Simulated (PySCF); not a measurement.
# Timings for C7H9F2P: PBE and PBE0

C7H9F2P (SMILES CC(C)c1cc(F)c(F)[pH]1) has 19 atoms, and is taken here as neutral and with spin multiplicity 1. An NMR calculation at the PBE0/pcSseg-1 level (222 basis functions) took 67 s in PySCF, on 1 thread of an Arm Neoverse N1. Every run below took under five minutes.

Neighbour distances include: C–P 1.82 to 1.83 Å, C–F 1.32 to 1.33 Å, C–C 1.35 to 1.53 Å, P–H 1.43 Å. NMR calculations, run with PySCF 2.14.0 (with in-house routines). Settings: pcSseg-1 (222 functions); density fitting. Hardware for each run: 1 thread of an Arm Neoverse N1.
- PBE: 93 s; mean C shielding 84.1 ppm, mean H shielding 28.84 ppm, HOMO–LUMO gap 3.29 eV
- PBE0 (continuum solvent, water): 67 s; mean C shielding 88.2 ppm, mean H shielding 28.80 ppm, HOMO–LUMO gap 5.32 eV

No cost ratio is given, since the runs differ in settings.

Times are wall-clock times, each measured once on a host shared with other jobs, which makes it rough. The results hold for the settings shown, and need not be converged.
